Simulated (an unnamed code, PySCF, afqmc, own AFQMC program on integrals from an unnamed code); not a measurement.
# Timings for C2H8BN: PBE, CCSD(T) and more

C2H8BN has 12 atoms, and is taken here as neutral and with spin multiplicity 1. A run at the CCSD(T)/def2-TZVPP level (236 basis functions) took 92 s in the unnamed code, on 4 threads of an Intel Xeon at 2.5 GHz.

Neighbour distances include: B–N 1.39 Å, C–C 1.53 Å, B–C 1.57 Å, N–H 1.01 Å. The geometry need not be a minimum. Single points, run with the unnamed code. Each one ran with 4 threads of an Intel Xeon at 2.5 GHz.

| Method | Basis | Energy (hartree) | Correlation energy (hartree) | HOMO–LUMO gap (eV) | Wall time | Notes |
| --- | --- | --- | --- | --- | --- | --- |
| LDA | def2-TZVPP (236 functions) | −159.22024 | – | – | 2.4 s |  |
| PBE-D4 | def2-TZVPP (236 functions) | −160.51350 | – | – | 3.2 s |  |
| B97M-V | def2-TZVPP (236 functions) | −160.74252 | – | – | 9.6 s |  |
| r²SCAN-D4 | def2-TZVPP (236 functions) | −160.63777 | – | – | 5.0 s |  |
| HF | STO-3G (28 functions) | −157.63483 | – | – | 0.30 s |  |
| B3LYP-D4 | def2-TZVPP (236 functions) | −160.76563 | – | – | 4.4 s |  |
| PBE0-D4 | def2-TZVPP (236 functions) | −160.54202 | – | 8.88 | 4.4 s |  |
| ωB97M-V | def2-TZVPP (236 functions) | −160.64837 | – | – | 12 s |  |
| B2PLYP | def2-TZVPP (236 functions) | −160.58896 | – | – | 12 s | 4 frozen orbitals |
| MP2 | def2-QZVPP (468 functions) | −160.36505 | −0.71784 | – | 35 s | 4 frozen orbitals |
| RPA@PBE | def2-TZVPP (236 functions) | −160.74607 | −1.14325 | – | 9.5 s | 4 frozen orbitals |
| CCSD(T) | def2-TZVPP (236 functions) | −160.38393 | −0.74462 | – | 92 s | 4 frozen orbitals |

At the same numerical settings on the same kind of machine, B2PLYP/def2-TZVPP took about 3.6 times as long as PBE-D4/def2-TZVPP, RPA@PBE/def2-TZVPP about 3.0 times and CCSD(T)/def2-TZVPP about 28 times. No ratio to PBE-D4/def2-TZVPP is drawn for MP2/def2-QZVPP, since the runs differ in settings.

Another geometry was used too. Neighbour distances include: C–C 1.53 Å, B–N 1.39 Å, B–C 1.58 Å, N–H 1.01 Å. Single point, computed with afqmc (an in-house AFQMC program). Settings: def2-TZVP (172 functions); 24 correlated electrons; integrals made beforehand. AFQMC/CISD (phaseless, with the CISD trial state; statistical error 0.22 millihartree) result: energy −160.36271 hartree.

Neighbour distances include: C–C 1.53 Å, B–N 1.39 Å, B–C 1.58 Å, N–H 1.01 Å. NMR calculations, computed with PySCF 2.14.0 (with in-house routines). Settings: pcSseg-2 (256 functions); density fitting. Each one ran with 1 thread of an Arm Neoverse V2.

| Method | Mean C shielding (ppm) | Mean H shielding (ppm) | HOMO–LUMO gap (eV) |
| --- | --- | --- | --- |
| PBE | 163.4 | 28.96 | 6.42 |
| PBE0 | 169.3 | 29.09 | 8.72 |

The CCSD(T)/def2-TZVPP run was launched with `dft run in.yaml --threads 4 --pin off --events-out ev --progress --plain --max-ram 9574MiB`.

Each time is the wall time of a single run on a shared host, where other jobs can slow it. The unnamed code was a development build of December 2026, and later builds may differ in speed. Unless noted, its times include a search for a lower state from other starts. Results belong to these settings; their convergence is not shown here.
